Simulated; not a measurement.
# CAlO at 13 levels of theory: results, times and hardware

CAlO has 3 atoms, and is taken here as neutral and with spin multiplicity 4, which need not be its ground state. A run at the CCSD(T)/def2-QZVPP level (184 basis functions) needed 1.7 min, on 4 threads of an Intel Xeon 6975P-C (Granite Rapids). Every run below took under five minutes.

Neighbour distances: Al–O 1.60 Å, Al–C 1.89 Å. Single points, run with an electronic-structure code.

| Method | Basis | Energy (hartree) | Correlation energy (hartree) | Wall time | Hardware | Notes |
| --- | --- | --- | --- | --- | --- | --- |
| PBE | cc-pVDZ (46 functions) | −355.28384 | – | 4.2 s | 1 thread, Intel Xeon at 2.5 GHz | unrestricted |
| revPBE | cc-pVDZ (46 functions) | −355.46630 | – | 4.1 s | 1 thread, Intel Xeon at 2.5 GHz | unrestricted |
| r²SCAN | cc-pVDZ (46 functions) | −355.46923 | – | 9.0 s | 1 thread, Intel Xeon at 2.5 GHz | unrestricted |
| HF | cc-pVDZ (46 functions) | −354.48713 | – | 2.6 s | 1 thread, Intel Xeon at 2.5 GHz | unrestricted |
| B3LYP | cc-pVDZ (46 functions) | −355.56053 | – | 3.0 s | 1 thread, Intel Xeon at 2.5 GHz | unrestricted |
| PBE0 | cc-pVDZ (46 functions) | −355.29938 | – | 3.0 s | 1 thread, Intel Xeon at 2.5 GHz | unrestricted |
| ωB97M-V | cc-pVDZ (46 functions) | −355.49668 | – | 10 s | 1 thread, Intel Xeon at 2.5 GHz | unrestricted |
| B2PLYP | cc-pVDZ (46 functions) | −355.33080 | – | 4.1 s | 1 thread, Intel Xeon at 2.5 GHz | 7 frozen orbitals; unrestricted |
| RPA@PBE | cc-pVDZ (46 functions) | −354.96094 | −0.52128 | 6.5 s | 1 thread, Intel Xeon at 2.5 GHz | 7 frozen orbitals; unrestricted |
| MRCISD+Q(13,8) | 6-31G (31 functions) | −354.62867 | – | 16 s | 1 thread, Intel Xeon at 2.5 GHz | frozen core; restricted open-shell |
| CCSD(T) | cc-pVDZ (46 functions) | −354.82399 | −0.33686 | 21 s | 1 thread, Intel Xeon at 2.5 GHz | 7 frozen orbitals; unrestricted |
| CCSD(T) | cc-pVTZ (94 functions) | −354.95669 | −0.41635 | 13 s | 1 × NVIDIA H100 + 2 threads, AMD EPYC 7R13 (Zen 3) | 7 frozen orbitals; unrestricted; also forces |
| CCSD(T) | def2-QZVPP (184 functions) | −354.99860 | −0.44141 | 1.7 min | 4 threads, Intel Xeon 6975P-C (Granite Rapids) | 7 frozen orbitals; unrestricted |
| CCSDT(Q) | cc-pVDZ (46 functions) | −354.82811 | −0.34097 | 1.8 min | 1 thread, Intel Xeon at 2.5 GHz | 7 frozen orbitals; unrestricted |

No ratio to PBE/cc-pVDZ is drawn for the higher levels, because of different hardware or settings or searches for a lower state. CCSDT(Q)/cc-pVDZ lies 4.12 millihartree below CCSD(T)/cc-pVDZ.

Another geometry was used too. Neighbour distances: Al–O 1.60 Å, Al–C 1.97 Å. Single points, run with an electronic-structure code. Settings: cc-pVDZ (46 functions); unrestricted. Each run used 1 thread of an Arm Neoverse V1.

| Method | Energy (hartree) | Correlation energy (hartree) | Wall time | Notes |
| --- | --- | --- | --- | --- |
| PBE | −355.28355 | – | 2.6 s |  |
| MP2 | −354.80741 | −0.32214 | 2.2 s | no frozen orbitals |

No ratio is drawn from the two times, because of searches for a lower state.

The CCSD(T)/def2-QZVPP run was launched with `dft run in.yaml --threads 4 --pin off --events-out ev --progress --plain --max-ram 9574MiB`.

Times are wall-clock times, each measured once on a shared host, where other jobs can slow it. Other jobs may have used the GPU too. The times of the program are those of a development build of December 2026. Unless noted, its times include a search for a lower state from other starts. Results belong to these settings; their convergence is not shown here.
